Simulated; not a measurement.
# How long does CCSD(T) take for C6H9Cl?

C6H9Cl (SMILES C=CC1(Cl)CCC1) has 16 atoms, and is taken here as neutral and with spin multiplicity 1. A run at the CCSD(T)/def2-SVP level (147 basis functions) took 46 s, on 2 threads of an Intel Xeon Platinum 8259CL (Cascade Lake).

Neighbour distances: C–Cl 1.85 Å, C–C 1.34 to 1.55 Å, C–H 1.09 to 1.10 Å. Single points, computed with an electronic-structure code. Hardware for each run: 2 threads of an Intel Xeon Platinum 8259CL (Cascade Lake).

| Method | Basis | Energy (hartree) | Correlation energy (hartree) | Wall time | Notes |
| --- | --- | --- | --- | --- | --- |
| MP2 | def2-TZVPP (354 functions) | −693.18297 | −1.19200 | 23 s | 11 frozen orbitals |
| CCSD(T) | def2-SVP (147 functions) | −692.64944 | −1.06889 | 46 s | 11 frozen orbitals |

No ratio is drawn from the two times, since the runs differ in settings.

Another geometry was used too. Neighbour distances: C–Cl 1.81 Å, C–C 1.32 to 1.54 Å, C–H 1.08 to 1.09 Å. Single point, run with an electronic-structure code. Settings: def2-SVP (147 functions); no search from other starts. r²SCAN-D4 took 3.6 s on 2 threads of an Intel Xeon Platinum 8259CL (Cascade Lake). Result: energy −693.71382 hartree, HOMO–LUMO gap 5.46 eV.

The CCSD(T)/def2-SVP run was launched with `dft run input.yaml --threads 2 --pin off --max-ram 5220MiB --events-out events.jsonl --progress --plain --runs-dir runs`.

Each time is the wall time of a single run on a host shared with other jobs, which makes it rough. The times of the program are those of a development build of December 2026. Unless noted, its times include a search for a lower state from other starts. The results hold for the settings shown, and need not be converged.
